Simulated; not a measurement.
# What PBE and MP2 cost for CrN4H12F2

CrN4H12F2 has 19 atoms, and is taken here as neutral and with spin multiplicity 1. A run at the MP2/def2-TZVP level (303 basis functions) needed 7.0 s, on one NVIDIA H100 GPU and 2 threads of an AMD EPYC 7R13 (Zen 3), building on an earlier run. Every run below took under a minute.

Neighbour distances: Cr–F 1.79 Å, Cr–N 2.07 to 2.08 Å, N–H 1.03 to 1.06 Å. No bond of normal length joins CrN2H6F2, NH3 and NH3, which come within 1.84 Å. Single points, run with an electronic-structure code. Settings: def2-TZVP (303 functions); no search from other starts; started from an earlier run. Each run used one NVIDIA H100 GPU and 2 threads of an AMD EPYC 7R13 (Zen 3).

| Method | Energy (hartree) | Correlation energy (hartree) | HOMO–LUMO gap (eV) | Wall time | Notes |
| --- | --- | --- | --- | --- | --- |
| PBE-D4 | −1469.99607 | – | – | 5.0 s |  |
| r²SCAN-D4 | −1470.43809 | – | 0.63 | 4.8 s |  |
| HF | −1467.19641 | – | 11.05 | 5.5 s |  |
| B3LYP-D4 | −1470.73620 | – | 3.04 | 7.0 s |  |
| PBE0-D4 | −1470.00430 | – | 3.64 | 8.0 s |  |
| ωB97X-V | −1470.38999 | – | 8.35 | 15 s |  |
| MP2 | −1469.01834 | −1.82193 | – | 7.0 s | 11 frozen orbitals |

No ratio to PBE-D4 is drawn for the higher levels, because of a start from an earlier run.

The MP2 run was launched with `dft run in.yaml --threads 2 --pin off --events-out ev --progress --plain --max-ram 32768MiB --backend cuda --devices 0, --max-vram 18GiB`.

Times are wall-clock times, each measured once on a host shared with other jobs, which makes it rough. Other jobs may have used the GPU too. The times of the program are those of a development build of December 2026. Results belong to these settings; their convergence is not shown here.
